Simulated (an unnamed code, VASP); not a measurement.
# What r²SCAN cost for VCo2Zn

The system is a crystal of composition VCo2Zn. A relaxation of cell and atoms at the r²SCAN level (4 atoms, 14×14×14 k mesh) needed 4.9 min in the unnamed code, on 1 thread of an Arm Neoverse V2.

Starting cell: 4 atoms, space group Fm-3m, edges of 4.048 Å, angles of 60°, 11.73 Å³ per atom. Relaxation of cell and atoms, run with the unnamed code. Further output: populations. Settings: plane waves to 500 eV with PAW; a 14×14×14 k mesh; spin-polarised. r²SCAN took 4.9 min on 1 thread of an Arm Neoverse V2. Result: relaxed volume 11.48 Å³/atom, no gap, net moment 1.10 μB.

The cell is the same as at the start above. Single point with populations, computed with VASP 6.6.1. Settings: plane waves to 600 eV with PAW (Co, V_sv, Zn); a 6×6×6 k mesh; spin-polarised; PBE. Result: no gap, pressure 0.0 GPa, net moment 1.02 μB.

The r²SCAN run was launched with `dft run input.yaml --threads 1 --pin off --max-ram 2560MiB --backend cpu --events-out ev --progress --plain --runs-dir out`.

Times are wall-clock times, each measured once on a shared host, where other jobs can slow it. The times of the unnamed code are those of a development build of December 2026. With spin, its times can include a search for a lower state. Some runs may not have reached the lowest state. The results hold for the settings shown, and need not be converged.
